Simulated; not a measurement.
Timings for C2H6ClGaO: LDA, CCSD(T) and more

C2H6ClGaO (SMILES C[O][Ga]([CH3])[Cl]) has 11 atoms, and is taken here as neutral and with spin multiplicity 1. A run at the CCSD(T)/def2-TZVPP level (267 basis functions) finished in 85 s, on 4 threads of an AMD EPYC 9R45 (Zen 5).

Neighbour distances include: Ga–Cl 2.14 Å, Ga–O 1.78 Å, Ga–C 1.95 Å, C–O 1.40 Å. Single points, run with an electronic-structure code. Hardware for each run: 4 threads of an AMD EPYC 9R45 (Zen 5).

Method        Basis                       Energy (hartree)  Correlation energy (hartree)  HOMO–LUMO gap (eV)  Dipole (D)  Wall time  Notes
LDA           def2-TZVPP (267 functions)  −2534.44715       –                             4.98                –           0.65 s
BLYP-D4       def2-TZVPP (267 functions)  −2540.28452       –                             5.06                –           0.95 s
B97M-V        def2-TZVPP (267 functions)  −2539.75035       –                             5.58                –           3.4 s
r²SCAN-D4     def2-TZVPP (267 functions)  −2540.13649       –                             5.67                3.39        1.9 s      also forces
CAM-B3LYP-D4  def2-TZVPP (267 functions)  −2540.33113       –                             9.74                –           1.8 s
HSE06-D4      def2-TZVPP (267 functions)  −2539.66643       –                             6.62                –           1.6 s
PBE0-D4       def2-TZVPP (267 functions)  −2539.68336       –                             7.39                –           1.5 s
B2PLYP        def2-TZVPP (267 functions)  −2539.64325       –                             –                   –           2.5 s      17 frozen orbitals
MP2           def2-QZVPP (510 functions)  −2538.37567       −1.31204                      –                   –           11 s       17 frozen orbitals
RPA@PBE       def2-TZVPP (267 functions)  −2538.53757       −1.61013                      –                   –           2.8 s      17 frozen orbitals
CCSD(T)       def2-TZVPP (267 functions)  −2538.08479       −1.08162                      –                   –           85 s       17 frozen orbitals

On like hardware and at like settings, B2PLYP/def2-TZVPP took about 0.73 times as long as B97M-V/def2-TZVPP, RPA@PBE/def2-TZVPP about 0.83 times and CCSD(T)/def2-TZVPP about 25 times. A ratio under one can come from fewer iterations or a quieter host. No ratio to B97M-V/def2-TZVPP is drawn for MP2/def2-QZVPP, since the runs differ in settings.

The CCSD(T)/def2-TZVPP run was launched with:
    dft run in.yaml --threads 4 --pin off --events-out ev --progress --plain --max-ram 10444MiB

Each time is the wall time of a single run on a host shared with other jobs, which makes it rough. The program was a development build of December 2026, and later builds may differ in speed. Unless noted, its times include a search for a lower state from other starts. Results belong to these settings; their convergence is not shown here.
